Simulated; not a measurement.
# What PBE and HSE06 cost for Hf8CO16

The system is a supercell of composition Hf8CO16 with a charge of −1 per cell. A run at the HSE06 level (25 atoms, 1×1×1 shifted k mesh) finished in 45 s, on 8 threads of an Intel Xeon Platinum 8488C (Sapphire Rapids), building on an earlier run.

Cell: 25 atoms, edges of 7.192, 7.352 and 7.330 Å, angles of 58.7°, 60.8° and 60.5°, 10.95 Å³ per atom. Single points with forces, computed with an electronic-structure code. Settings: a 1×1×1 shifted k mesh; spin-polarised; total moment held. Each one ran with 8 threads of an Intel Xeon Platinum 8488C (Sapphire Rapids).
- PBE (plane waves to 550 eV with PAW (an earlier set)): 3.9 s; gap 1.07 eV, largest force 0.022 eV/Å, net moment 1.00 μB
- r²SCAN (plane waves to 500 eV with PAW (an earlier set)): 8.3 s; gap 1.73 eV, largest force 0.204 eV/Å, net moment 1.00 μB
- HSE06 (plane waves to 420 eV with PAW (an earlier set); started from an earlier run; also populations, field gradients and analysis of states): 45 s; gap 2.60 eV, largest force 0.429 eV/Å, net moment 1.00 μB

No ratio to PBE is drawn for r²SCAN or HSE06, since the runs differ in settings. At one k point in this cell, the results of HSE06 may be off.

The HSE06 run was launched with `dft run input.yaml --threads 8 --pin off --max-ram 18841MiB --backend cpu --events-out ev --progress --plain --runs-dir out`.

Each time is the wall time of a single run on a host shared with other jobs, which makes it rough. The program was a development build of December 2026, and later builds may differ in speed. With spin, its times can include a search for a lower state. Gaps lie between the cell's highest filled and lowest empty level on the k mesh. The 1×1×1 mesh is coarse, and a denser one would cost more. The results hold for the settings shown, and need not be converged.
